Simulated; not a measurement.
# Timings for C13H12IO: PBE and PBE0

C13H12IO has 27 atoms, and is taken here as neutral and with spin multiplicity 2. A run at the PBE0-D4/def2-SVP level (282 basis functions) needed 9.5 s, on 6 threads of an Intel Xeon Platinum 8488C (Sapphire Rapids), building on an earlier run. Every run below took under ten seconds.

Neighbour distances: C–I 2.12 Å, C–O 1.36 to 1.41 Å, C–C 1.38 to 1.41 Å, C–H 1.10 to 1.11 Å. No bond of normal length joins C7H7IO and C6H5, which come within 2.91 Å. Single points, run with an electronic-structure code. Settings: def2-SVP (282 functions); unrestricted; no search from other starts; core potential; started from an earlier run. Hardware for each run: 6 threads of an Intel Xeon Platinum 8488C (Sapphire Rapids).

| Method | Energy (hartree) | Wall time |
| --- | --- | --- |
| PBE-D4 | −874.30396 | 5.5 s |
| PBE0-D4 | −874.37464 | 9.5 s |

No cost ratio is given, because of a start from an earlier run.

The PBE0-D4 run was launched with `dft run in.yaml --threads 6 --pin off --events-out ev --progress --plain --max-ram 7833MiB`.

Each time is the wall time of a single run on a host shared with other jobs, which makes it rough. The program was a development build of December 2026, and later builds may differ in speed. The results hold for the settings shown, and need not be converged.
